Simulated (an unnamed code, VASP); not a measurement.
# The cost of calculations on PtTeSe3

The system is a crystal of composition PtTeSe3. A relaxation of cell and atoms at the r²SCAN+rVV10 level (10 atoms, 4×4×4 k mesh) finished in 3.1 min in the unnamed code, on 4 threads of an Arm Neoverse V2.

Starting cell: 10 atoms, space group R-3, edges of 7.508 Å, angles of 52.3°, 24.49 Å³ per atom. Relaxation of cell and atoms, run with the unnamed code. Further output: fields on a grid. Settings: plane waves to 500 eV with PAW; a 4×4×4 k mesh; no spin polarisation. r²SCAN+rVV10 took 3.1 min on 4 threads of an Arm Neoverse V2. Result: relaxed volume 25.26 Å³/atom, no gap.

The cell is the same as at the start above. Single point with forces and stress, computed with VASP 6.6.1. Settings: plane waves to 500 eV with PAW (Pt, Se, Te); a 4×4×4 k mesh; no spin polarisation; PBEsol with 1 MPI rank on an AMD EPYC (Zen 5). Result: no gap, pressure 0.1 GPa, largest force 0.008 eV/Å.

The r²SCAN+rVV10 run was launched with `dft run input.yaml --threads 4 --pin off --max-ram 4608MiB --backend cpu --events-out ev --progress --plain --runs-dir out`.

Each time is the wall time of a single run on a host shared with other jobs, which makes it rough. The times of the unnamed code are those of a development build of December 2026. The results hold for the settings shown, and need not be converged.
